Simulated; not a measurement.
# CuBS2: results and run times by method

The system is a periodic cell of composition CuBS2. A run at the r²SCAN level (4 atoms, 8×8×8 k mesh) finished in 23 s, on 4 threads of an Arm Neoverse V2.

Cell: 4 atoms, edges of 6.145, 6.138 and 6.142 Å, angles of 32°, 32.3° and 32.2°, 14.58 Å³ per atom. Single points with forces, stress and bands on a path, computed with an electronic-structure code. Settings: an 8×8×8 k mesh; no spin polarisation. Hardware for each run: 4 threads of an Arm Neoverse V2.
- PBE (plane waves to 420 eV with PAW): 7.4 s; gap 0.16 eV, pressure 2.2 GPa, largest force 0.154 eV/Å
- r²SCAN (plane waves to 500 eV with PAW): 23 s; gap 0.31 eV, pressure 0.2 GPa, largest force 0.005 eV/Å

No cost ratio is given, since the runs differ in settings.

The r²SCAN run was launched with `dft run input.yaml --threads 4 --pin off --max-ram 3686MiB --backend cpu --events-out ev --progress --plain --runs-dir out`.

Times are wall-clock times, each measured once on a shared host, where other jobs can slow it. The program was a development build of December 2026, and later builds may differ in speed. Gaps are read on the k mesh, which can miss the band edges. The results hold for the settings shown, and need not be converged.
